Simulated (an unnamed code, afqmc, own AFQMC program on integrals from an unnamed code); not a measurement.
# How long does RPA@PBE take for AlB?

AlB has 2 atoms, and is taken here with a charge of +1 and with spin multiplicity 2. A run at the RPA@PBE/cc-pVTZ level (64 basis functions) needed 13 s in the unnamed code, on 1 thread of an Arm Neoverse N1.

Neighbour distances: Al–B 2.08 Å. Single points, computed with the unnamed code.

| Method | Basis | Energy (hartree) | Correlation energy (hartree) | Wall time | Hardware | Notes |
| --- | --- | --- | --- | --- | --- | --- |
| BLYP | cc-pVTZ (64 functions) | −266.82435 | – | 8.0 s | 1 thread, Arm Neoverse N1 | unrestricted |
| PBE | cc-pVTZ (64 functions) | −266.63989 | – | 9.5 s | 1 thread, Arm Neoverse N1 | unrestricted |
| r²SCAN | cc-pVTZ (64 functions) | −266.76877 | – | 20 s | 1 thread, Arm Neoverse N1 | unrestricted; also forces |
| HF | cc-pVTZ (64 functions) | −266.20498 | – | 4.4 s | 1 thread, Arm Neoverse N1 | unrestricted |
| B3LYP | cc-pVTZ (64 functions) | −266.84095 | – | 4.4 s | 1 thread, Arm Neoverse N1 | unrestricted |
| HSE06 | cc-pVTZ (64 functions) | −266.65615 | – | 11 s | 1 thread, Arm Neoverse N1 | unrestricted |
| ωB97M-V | cc-pVTZ (64 functions) | −266.79372 | – | 20 s | 1 thread, Arm Neoverse N1 | unrestricted; also forces |
| B2PLYP | cc-pVTZ (64 functions) | −266.67403 | – | 8.0 s | 1 thread, Arm Neoverse N1 | 6 frozen orbitals; unrestricted |
| MP2 | aug-cc-pVDZ (50 functions) | −266.25535 | −0.08500 | 0.57 s | 1 thread, Arm Neoverse V1 | 6 frozen orbitals; restricted open-shell; no search from other starts |
| RPA@PBE | cc-pVTZ (64 functions) | −266.40206 | −0.23333 | 13 s | 1 thread, Arm Neoverse N1 | 6 frozen orbitals; unrestricted |
| BCCD(T) | STO-3G (14 functions) | −263.45667 | −0.08359 | 0.99 s | 1 thread, Arm Neoverse N1 | 6 frozen orbitals; restricted open-shell; scalar-relativistic; also forces |
| CCSDTQ | STO-3G (14 functions) | −263.12372 | −0.10095 | 3.9 min | 1 thread, Arm Neoverse N1 | no frozen orbitals; restricted open-shell; no search from other starts |

No ratio to PBE/cc-pVTZ is drawn for the higher levels, because of different hardware or settings or searches for a lower state. ⟨S²⟩ of the unrestricted determinant reaches 1.49, against 0.75 for a pure spin state. The T1 diagnostic reaches 0.051, so coupled cluster is less dependable here than usual.

Another geometry was used too. Neighbour distances: Al–B 2.02 Å. Single point, computed with afqmc (an in-house AFQMC program). Settings: aug-cc-pVDZ (50 functions); restricted open-shell; 5 correlated electrons; integrals made beforehand. AFQMC/CISD (phaseless, with the CISD trial state; statistical error 0.12 millihartree) result: energy −266.29370 hartree.

The geometry is the same as just above. Single points, run with the unnamed code.

| Method | Basis | Energy (hartree) | Wall time | Hardware | Notes |
| --- | --- | --- | --- | --- | --- |
| PBE | def2-QZVPP (127 functions) | −266.64421 | 16 s | 1 thread, Arm Neoverse V1 | unrestricted |
| MRCISD+Q(5,4) | 6-31G (22 functions) | −266.23506 | 0.45 s | 1 thread, Intel Xeon Platinum 8488C (Sapphire Rapids) | frozen core; restricted open-shell; no search from other starts |

The RPA@PBE/cc-pVTZ run was launched with `dft run in.yaml --threads 1 --pin off --events-out ev --progress --plain --max-ram 2393MiB`.

Each time is the wall time of a single run on a host shared with other jobs, which makes it rough. The times of the unnamed code are those of a development build of December 2026. Unless noted, its times include a search for a lower state from other starts. The results hold for the settings shown, and need not be converged.
